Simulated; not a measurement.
# What PBE and CCSD(T) cost for C4H9AlO2

C4H9AlO2 has 16 atoms, and is taken here as neutral and with spin multiplicity 1. A run at the CCSD(T)/def2-SVP level (147 basis functions) finished in 28 s, on 4 threads of an Arm Neoverse V2, building on an earlier run. Every run below took under a minute.

Neighbour distances include: Al–O 1.96 Å, Al–C 1.96 to 2.30 Å, C–O 1.29 Å, C–C 1.50 Å. Single points, computed with an electronic-structure code. Settings: no search from other starts. Hardware for each run: 4 threads of an Arm Neoverse V2.

| Method | Basis | Energy (hartree) | Correlation energy (hartree) | HOMO–LUMO gap (eV) | Dipole (D) | Wall time | Notes |
| --- | --- | --- | --- | --- | --- | --- | --- |
| PBE-D4 | def2-TZVP (277 functions) | −550.47078 | – | 4.66 | 1.91 | 3.2 s | started from an earlier run; also forces |
| r²SCAN-D4 | def2-TZVP (277 functions) | −550.78184 | – | 5.15 | – | 6.0 s | started from an earlier run |
| HF | 6-31G (85 functions) | −548.29462 | – | 14.08 | – | 0.40 s |  |
| B3LYP-D4 | def2-TZVP (277 functions) | −551.02109 | – | 6.49 | – | 4.1 s | started from an earlier run |
| CAM-B3LYP-D4 | def2-TZVP (277 functions) | −550.84908 | – | 9.53 | – | 4.7 s | started from an earlier run |
| PBE0-D4 | def2-TZVP (277 functions) | −550.51195 | – | 7.00 | – | 4.3 s | started from an earlier run |
| PBE-QIDH | def2-TZVP (277 functions) | −550.36228 | – | – | – | 8.0 s | 11 frozen orbitals; started from an earlier run |
| MP2 | def2-TZVP (277 functions) | −549.80887 | −1.20287 | – | – | 4.2 s | 11 frozen orbitals; started from an earlier run |
| RPA@PBE | def2-TZVP (277 functions) | −550.46754 | −1.94225 | – | – | 8.0 s | 11 frozen orbitals; started from an earlier run |
| CCSD(T) | def2-SVP (147 functions) | −549.24578 | −1.07978 | – | – | 28 s | 11 frozen orbitals; started from an earlier run |

No ratio to PBE-D4/def2-TZVP is drawn for the higher levels, since the runs differ in settings.

The CCSD(T)/def2-SVP run was launched with `dft run in.yaml --threads 4 --pin off --events-out ev --progress --plain --max-ram 4787MiB`.

Times are wall-clock times, each measured once on a shared host, where other jobs can slow it. The program was a development build of December 2026, and later builds may differ in speed. The results hold for the settings shown, and need not be converged.
